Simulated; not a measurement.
The cost of calculations on CHBClGa

CHBClGa has 5 atoms, and is taken here as neutral and with spin multiplicity 1. A run at the CCSD(T)/def2-TZVPP level (166 basis functions) needed 20 s, on 2 threads of an Arm Neoverse V1. Every run below took under a minute.

Neighbour distances include: Ga–C 2.13 Å, Ga–B 1.89 Å, C–Cl 1.66 Å, B–C 1.38 Å. Single points, run with an electronic-structure code. Settings: def2-TZVPP (166 functions). Each run used 2 threads of an Arm Neoverse V1.

Method     Energy (hartree)  Correlation energy (hartree)  HOMO–LUMO gap (eV)  Wall time  Notes
PBE-D4     −2447.97536       –                             –                   4.7 s
r²SCAN-D4  −2448.45389       –                             –                   6.5 s
B3LYP-D4   −2448.60595       –                             –                   5.5 s
PBE0-D4    −2448.04748       –                             4.95                6.0 s
ωB97M-V    −2448.37805       –                             –                   11 s
CCSD(T)    −2446.50017       −0.72063                      –                   20 s       16 frozen orbitals

With matching settings and hardware, r²SCAN-D4 took about 1.4 times as long as PBE-D4, ωB97M-V about 2.3 times and CCSD(T) about 4.3 times.

The CCSD(T) run was launched with:
    dft run in.yaml --threads 2 --pin off --events-out ev --progress --plain --max-ram 4352MiB

Each time is the wall time of a single run on a shared host, where other jobs can slow it. The times of the program are those of a development build of December 2026. Unless noted, its times include a search for a lower state from other starts. Results belong to these settings; their convergence is not shown here.
